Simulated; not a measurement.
# How long does r²SCAN take for Hg3ZnS4?

The system is a crystal of composition Hg3ZnS4. A run at the r²SCAN level (8 atoms, 6×6×6 k mesh) finished in 47 s, on 2 threads of an Arm Neoverse V1. Every run below took under a minute.

Cell: 8 atoms, space group I-42m, edges of 7.079 Å, angles of 131.7°, 131.7° and 70.7°, 24.21 Å³ per atom. Single points with forces, stress and bands on a path, computed with an electronic-structure code. Settings: a 6×6×6 k mesh; no spin polarisation. Each run used 2 threads of an Arm Neoverse V1.
- PBE (plane waves to 420 eV with PAW): 21 s; gap 0.04 eV, pressure 1.9 GPa, largest force 0.028 eV/Å
- r²SCAN (plane waves to 500 eV with PAW): 47 s; gap 0.37 eV, pressure 0.0 GPa, largest force 0.001 eV/Å

No cost ratio is given, since the runs differ in settings.

The r²SCAN run was launched with `dft run input.yaml --threads 2 --pin off --max-ram 3686MiB --backend cpu --events-out ev --progress --plain --runs-dir out`.

Each time is the wall time of a single run on a shared host, where other jobs can slow it. The times of the program are those of a development build of December 2026. Gaps are read on the k mesh, which can miss the band edges. Results belong to these settings; their convergence is not shown here.
